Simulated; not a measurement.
# The cost of calculations on Ga4SbN3

The system is a crystal of composition Ga4SbN3. A run at the r²SCAN level (8 atoms, 10×10×10 k mesh) finished in 14 s, on 4 threads of an AMD EPYC 9R45 (Zen 5). Every run below took under a minute.

Cell: 8 atoms, space group R3m, edges of 14.377 Å, angles of 12.6°, 15.46 Å³ per atom. Single points with forces, stress and bands on a path, run with an electronic-structure code. Settings: a 10×10×10 k mesh; no spin polarisation. Each run used 4 threads of an AMD EPYC 9R45 (Zen 5).

| Method | Basis | Gap (eV) | Pressure (GPa) | Largest force (eV/Å) | Wall time | Notes |
| --- | --- | --- | --- | --- | --- | --- |
| PBE | PAW, 420 eV | none | 4.0 | 0.367 | 10 s | also fields on a grid |
| r²SCAN | PAW, 500 eV | none | 0.0 | 0.053 | 14 s |  |

No cost ratio is given, since the runs differ in settings.

Starting cell: 8 atoms, space group R3m, edges of 14.344 Å, angles of 12.8°, 15.79 Å³ per atom. Relaxation of cell and atoms, computed with an electronic-structure code. Settings: plane waves to 500 eV with PAW; an 8×8×8 k mesh; no spin polarisation. r²SCAN took 42 s on 4 threads of an AMD EPYC 9R45 (Zen 5). Result: relaxed volume 15.46 Å³/atom, no gap.

The r²SCAN (single point) run was launched with `dft run input.yaml --threads 4 --pin off --max-ram 6451MiB --backend cpu --events-out ev --progress --plain --runs-dir out`.

Each time is the wall time of a single run on a host shared with other jobs, which makes it rough. The program was a development build of December 2026, and later builds may differ in speed. Results belong to these settings; their convergence is not shown here.
